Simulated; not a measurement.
What PBE and r²SCAN cost for Mn2Te3S

The system is a crystal of composition Mn2Te3S. A run at the r²SCAN level (6 atoms, 8×8×4 k mesh) took 3.3 min, on 1 thread of an Intel Xeon 6975P-C (Granite Rapids).

Cell: 6 atoms, space group P4mm, edges of 4.629, 4.629 and 7.939 Å, angles of 90°, 28.35 Å³ per atom. Single points with forces, stress and populations, computed with an electronic-structure code. Settings: an 8×8×4 k mesh; spin-polarised.

Method  Basis        Gap (eV)  Pressure (GPa)  Largest force (eV/Å)  Net moment (μB)  Wall time  Hardware                                       Notes
PBE     PAW, 420 eV  none      0.0             0.001                 8.20             11 min     1 thread, Arm Neoverse N1                      started from an earlier run; also bands on a path, DOS, Bader charges and fields on a grid
r²SCAN  PAW, 500 eV  none      1.3             0.175                 8.65             3.3 min    1 thread, Intel Xeon 6975P-C (Granite Rapids)

No ratio is drawn from the two times, since the runs differ in hardware and settings.

The r²SCAN run was launched with:
    dft run input.yaml --threads 1 --pin off --max-ram 2560MiB --backend cpu --events-out ev --progress --plain --runs-dir out

Times are wall-clock times, each measured once on a shared host, where other jobs can slow it. The times of the program are those of a development build of December 2026. With spin, its times can include a search for a lower state. Some runs may not have reached the lowest state. Results belong to these settings; their convergence is not shown here.
